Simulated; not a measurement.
CuSn15Se16 at 3 levels of theory: results, times and hardware

The system is a supercell of composition CuSn15Se16 with a charge of −1 per cell. A run at the HSE06 level (32 atoms, 1×1×1 shifted k mesh) needed 19 s, on one NVIDIA H100 GPU and 2 threads of an AMD EPYC 7R13 (Zen 3), building on an earlier run.

Cell: 32 atoms, edges of 11.812, 8.416 and 9.117 Å, angles of 90°, 28.32 Å³ per atom. Single points with forces, run with an electronic-structure code. Settings: a 1×1×1 shifted k mesh; no spin polarisation. Hardware for each run: one NVIDIA H100 GPU and 2 threads of an AMD EPYC 7R13 (Zen 3).

Method  Basis                         Gap (eV)  Largest force (eV/Å)  Wall time  Notes
PBE     PAW (an earlier set), 550 eV  1.58      0.024                 4.8 s
r²SCAN  PAW (an earlier set), 500 eV  1.83      0.257                 6.2 s
HSE06   PAW (an earlier set), 420 eV  –         0.266                 19 s       started from an earlier run; also populations and analysis of states

No ratio to PBE is drawn for r²SCAN or HSE06, since the runs differ in settings. At one k point in this cell, the results of HSE06 may be off.

Times are wall-clock times, each measured once on a shared host, where other jobs can slow it. Other jobs may have used the GPU too. The times of the program are those of a development build of December 2026. Gaps lie between the cell's highest filled and lowest empty level on the k mesh. The 1×1×1 mesh is coarse, and a denser one would cost more. The results hold for the settings shown, and need not be converged.
